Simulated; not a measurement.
# The cost of calculations on CH4AlSi

CH4AlSi has 7 atoms, and is taken here with a charge of +1 and with spin multiplicity 1. A run at the CCSD(T)/def2-TZVPP level (171 basis functions) took 13 s, on 2 threads of an Intel Xeon at 2.3 GHz. Every run below took under a minute.

Neighbour distances include: Al–Si 2.31 Å, Si–C 1.79 Å, Al–C 2.08 Å, Si–H 1.48 Å. Single points, computed with an electronic-structure code. Settings: def2-TZVPP (171 functions). Hardware for each run: 2 threads of an Intel Xeon at 2.3 GHz.
- PBE-D4: 1.4 s; energy −571.78138 hartree
- r²SCAN-D4: 2.5 s; energy −572.03831 hartree
- B3LYP-D4: 2.1 s; energy −572.17022 hartree
- PBE0-D4: 1.9 s; energy −571.83385 hartree, HOMO–LUMO gap 4.56 eV
- ωB97M-V: 5.5 s; energy −572.05497 hartree
- CCSD(T) (11 frozen orbitals): 13 s; energy −571.14238 hartree, correlation energy −0.39349 hartree

At the same numerical settings on the same kind of machine, r²SCAN-D4 took about 1.8 times as long as PBE-D4, ωB97M-V about 4.1 times and CCSD(T) about 9.6 times.

The CCSD(T) run was launched with `dft run in.yaml --threads 2 --pin off --events-out ev --progress --plain --max-ram 4352MiB`.

Each time is the wall time of a single run on a host shared with other jobs, which makes it rough. The program was a development build of December 2026, and later builds may differ in speed. Unless noted, its times include a search for a lower state from other starts. The results hold for the settings shown, and need not be converged.
